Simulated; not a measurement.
# Timings for RuCl3: PBE, CCSD(T) and more

RuCl3 has 4 atoms, and is taken here as neutral and with spin multiplicity 4, which need not be its ground state. A run at the CCSD(T)/def2-TZVP level (151 basis functions) took 3.5 min, on 4 threads of an Arm Neoverse N1, building on an earlier run. Every run below took under five minutes.

Neighbour distances: Ru–Cl 2.19 to 2.23 Å. Single points, computed with an electronic-structure code. Settings: def2-TZVP (151 functions); unrestricted; no search from other starts; core potential; started from an earlier run. Hardware for each run: 4 threads of an Arm Neoverse N1.

| Method | Energy (hartree) | Correlation energy (hartree) | Wall time | Notes |
| --- | --- | --- | --- | --- |
| LDA | −1471.01728 | – | 3.2 s |  |
| PBE-D4 | −1475.11012 | – | 8.5 s |  |
| r²SCAN-D4 | −1475.59405 | – | 23 s |  |
| PBE0-D4 | −1475.16486 | – | 16 s |  |
| r²SCAN0-D4 | −1475.51901 | – | 31 s |  |
| ωB97X-V | −1475.36290 | – | 48 s |  |
| PBE-QIDH | −1474.78547 | – | 36 s | 15 frozen orbitals |
| RPA@PBE | −1474.21218 | −1.56761 | 8.0 s | 15 frozen orbitals |
| CCSD(T) | −1473.81747 | −1.06159 | 3.5 min | 15 frozen orbitals |

No ratio to PBE-D4 is drawn for the higher levels, because of different settings or a start from an earlier run.

The CCSD(T) run was launched with `dft run in.yaml --threads 4 --pin off --events-out ev --progress --plain --max-ram 3916MiB`.

Times are wall-clock times, each measured once on a shared host, where other jobs can slow it. The times of the program are those of a development build of December 2026. The results hold for the settings shown, and need not be converged.
